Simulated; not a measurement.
How long does B2PLYP take for YOCl?

YOCl has 3 atoms, and is taken here with a charge of +1 and with spin multiplicity 4, which need not be its ground state. A run at the B2PLYP/def2-TZVP level (108 basis functions) took 23 s, on 1 thread of an AMD EPYC 7R13 (Zen 3). Every run below took under a minute.

Neighbour distances: Y–Cl 2.43 Å, Y–O 2.05 Å. Single points, run with an electronic-structure code. Settings: def2-TZVP (108 functions); unrestricted; core potential. Each one ran with 1 thread of an AMD EPYC 7R13 (Zen 3).

Method   Energy (hartree)  Wall time  Notes
PBE      −573.16991        27 s
r²SCAN   −573.38196        58 s
B3LYP    −573.45183        20 s
PBE0     −573.17948        12 s
ωB97M-V  −573.28827        58 s
B2PLYP   −573.09267        23 s       10 frozen orbitals

No ratio to PBE is drawn for the higher levels, because of searches for a lower state.

The B2PLYP run was launched with:
    dft run in.yaml --threads 1 --pin off --events-out ev --progress --plain --max-ram 5632MiB --backend cpu

Times are wall-clock times, each measured once on a shared host, where other jobs can slow it. The program was a development build of December 2026, and later builds may differ in speed. Unless noted, its times include a search for a lower state from other starts. Results belong to these settings; their convergence is not shown here.
